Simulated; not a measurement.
# CH6Si2 at 11 levels of theory: results, times and hardware

CH6Si2 (SMILES C1[SiH2][SiH2]1) has 9 atoms, and is taken here as neutral and with spin multiplicity 1. A run at the CCSD(T)/def2-TZVPP level (199 basis functions) took 31 s, on 2 threads of an AMD EPYC 7B13 (Zen 3). Every run below took under a minute.

Neighbour distances: Si–Si 2.25 Å, Si–C 1.90 Å, Si–H 1.48 Å, C–H 1.09 Å. Single points, run with an electronic-structure code. Each run used 2 threads of an AMD EPYC 7B13 (Zen 3).

| Method | Basis | Energy (hartree) | Correlation energy (hartree) | HOMO–LUMO gap (eV) | Dipole (D) | Wall time | Notes |
| --- | --- | --- | --- | --- | --- | --- | --- |
| BLYP-D4 | def2-TZVPP (199 functions) | −620.66328 | – | 4.73 | – | 2.0 s |  |
| revPBE-D4 | def2-TZVPP (199 functions) | −620.57559 | – | 4.79 | – | 1.9 s |  |
| B97M-V | def2-TZVPP (199 functions) | −620.54374 | – | 5.10 | – | 6.5 s |  |
| r²SCAN-D4 | def2-TZVPP (199 functions) | −620.60944 | – | 5.26 | 0.51 | 4.0 s | also forces |
| HSE06-D4 | def2-TZVPP (199 functions) | −620.38051 | – | 5.81 | – | 2.9 s |  |
| PBE0-D4 | def2-TZVPP (199 functions) | −620.39709 | – | 6.57 | – | 3.0 s |  |
| ωB97X-V | def2-TZVPP (199 functions) | −620.58368 | – | 10.75 | – | 6.5 s |  |
| PBE-QIDH | def2-TZVPP (199 functions) | −620.21255 | – | – | – | 4.9 s | 11 frozen orbitals |
| MP2 | def2-QZVPP (377 functions) | −619.68000 | −0.45017 | – | – | 18 s | 11 frozen orbitals |
| RPA@PBE | def2-TZVPP (199 functions) | −619.95249 | −0.78429 | – | – | 4.0 s | 11 frozen orbitals |
| CCSD(T) | def2-TZVPP (199 functions) | −619.69830 | −0.48805 | – | – | 31 s | 11 frozen orbitals |

With matching settings and hardware, PBE-QIDH/def2-TZVPP took about 2.4 times as long as BLYP-D4/def2-TZVPP, RPA@PBE/def2-TZVPP about 2.0 times and CCSD(T)/def2-TZVPP about 15 times. No ratio to BLYP-D4/def2-TZVPP is drawn for r²SCAN-D4/def2-TZVPP or MP2/def2-QZVPP, since the runs differ in settings.

The CCSD(T)/def2-TZVPP run was launched with `dft run in.yaml --threads 2 --pin off --events-out ev --progress --plain --max-ram 4352MiB`.

Times are wall-clock times, each measured once on a shared host, where other jobs can slow it. The program was a development build of December 2026, and later builds may differ in speed. Unless noted, its times include a search for a lower state from other starts. The results hold for the settings shown, and need not be converged.
